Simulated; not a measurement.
# The cost of calculations on ZrCd3

The system is a crystal of composition ZrCd3. A run at the HSE06 level (4 atoms, 6×6×6 k mesh) needed 11 min, on 2 threads of an Intel Xeon Platinum 8488C (Sapphire Rapids).

Cell: 4 atoms, space group Pm-3m, edges of 4.421 Å, angles of 90°, 21.61 Å³ per atom. Single points with forces, stress and populations, run with an electronic-structure code. Settings: no spin polarisation.

| Method | Basis | k mesh | Gap (eV) | Pressure (GPa) | Wall time | Hardware | Notes |
| --- | --- | --- | --- | --- | --- | --- | --- |
| LDA | PAW, 420 eV | 8×8×8 | none | −7.4 | 3.9 s | 2 threads, Arm Neoverse V1 |  |
| PBEsol | PAW, 420 eV | 8×8×8 | none | −4.4 | 3.9 s | 2 threads, Arm Neoverse V1 |  |
| r²SCAN | PAW, 500 eV | 8×8×8 | none | −1.9 | 12 s | 2 threads, Arm Neoverse V1 | also fields on a grid |
| HSE06 | PAW, 420 eV | 6×6×6 | none | −1.1 | 11 min | 2 threads, Intel Xeon Platinum 8488C (Sapphire Rapids) | also bands on a path, DOS and fields on a grid |
| PBE0 | PAW, 420 eV | 6×6×6 | none | −1.2 | 94 s | 2 threads, Intel Xeon Platinum 8488C (Sapphire Rapids) | also DOS and fields on a grid |

No ratio to LDA is drawn for r²SCAN, HSE06 or PBE0, since the runs differ in hardware or settings.

Starting cell: 4 atoms, space group Pm-3m, edges of 4.390 Å, angles of 90°, 21.15 Å³ per atom. Relaxations of cell and atoms, run with an electronic-structure code. Settings: a 10×10×10 k mesh; no spin polarisation.

| Method | Basis | Relaxed volume (Å³/atom) | Gap (eV) | Wall time | Hardware |
| --- | --- | --- | --- | --- | --- |
| PBE-D3(BJ) | PAW, 420 eV | 20.63 | none | 83 s | 1 thread, Arm Neoverse N1 |
| r²SCAN | PAW, 500 eV | 21.10 | none | 99 s | 1 thread, Arm Neoverse V2 |

No cost ratio is given, since the runs differ in hardware and settings.

The HSE06 run was launched with `dft run input.yaml --threads 2 --pin off --max-ram 5120MiB --backend cpu --events-out ev --progress --plain --runs-dir out`.

Each time is the wall time of a single run on a host shared with other jobs, which makes it rough. The program was a development build of December 2026, and later builds may differ in speed. The results hold for the settings shown, and need not be converged.
